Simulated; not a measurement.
# CH7BS: results and run times by method

CH7BS has 10 atoms, and is taken here as neutral and with spin multiplicity 1. A geometry optimisation at the B3LYP/def2-mTZVP level (81 basis functions) took 26 s, on 2 threads of an Arm Neoverse V1. Every run below took under a minute.

Neighbour distances at the start: B–C 1.58 Å, S–H 1.35 to 1.36 Å, C–H 1.09 to 1.10 Å, B–H 1.19 Å. No bond of normal length joins CH5B and H2S, which come within 2.23 Å. Geometry optimisation, run with an electronic-structure code. Settings: def2-mTZVP (81 functions). B3LYP took 26 s on 2 threads of an Arm Neoverse V1. Result: energy −465.38683 hartree, dipole 3.47 D.

Neighbour distances at the start: B–C 1.56 Å, S–H 1.36 to 1.39 Å, C–H 1.11 to 1.12 Å, B–H 1.20 to 1.22 Å. No bond of normal length joins CH5B and H2S, which come within 1.87 Å. Geometry optimisation, run with an electronic-structure code. Settings: def2-SVP (81 functions). PBE took 26 s on 1 thread of an Arm Neoverse V2. Result: energy −464.87715 hartree, dipole 3.72 D.

The B3LYP/def2-mTZVP run was launched with `dft run input.yaml --threads 2 --pin off --max-ram 3072MiB --backend cpu --events-out ev --progress --plain --runs-dir out`.

Times are wall-clock times, each measured once on a shared host, where other jobs can slow it. The program was a development build of December 2026, and later builds may differ in speed. Unless noted, its times include a search for a lower state from other starts. Results belong to these settings; their convergence is not shown here.
